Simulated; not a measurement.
# C3H5Na at 2 levels of theory: results, times and hardware

C3H5Na has 9 atoms, and is taken here as neutral and with spin multiplicity 1. A run at the r²SCAN-D4/def2-SVP level (82 basis functions) took 1.9 s, on 2 threads of an Arm Neoverse V1. Every run below took under ten seconds.

Neighbour distances: Na–C 2.67 Å, C–C 1.46 to 1.52 Å, Na–H 2.09 Å, C–H 1.08 to 1.13 Å. Single points, computed with an electronic-structure code. Each one ran with 2 threads of an Arm Neoverse V1.
- r²SCAN-D4 (def2-SVP, 82 functions; no search from other starts): 1.9 s; energy −279.23805 hartree
- HF (STO-3G, 29 functions): 0.12 s; energy −274.77243 hartree

No ratio is drawn from the two times, since the runs differ in settings.

The r²SCAN-D4/def2-SVP run was launched with `dft run input.yaml --threads 2 --pin off --max-ram 4350MiB --events-out events.jsonl --progress --plain --runs-dir runs`.

Times are wall-clock times, each measured once on a host shared with other jobs, which makes it rough. The program was a development build of December 2026, and later builds may differ in speed. Unless noted, its times include a search for a lower state from other starts. The results hold for the settings shown, and need not be converged.
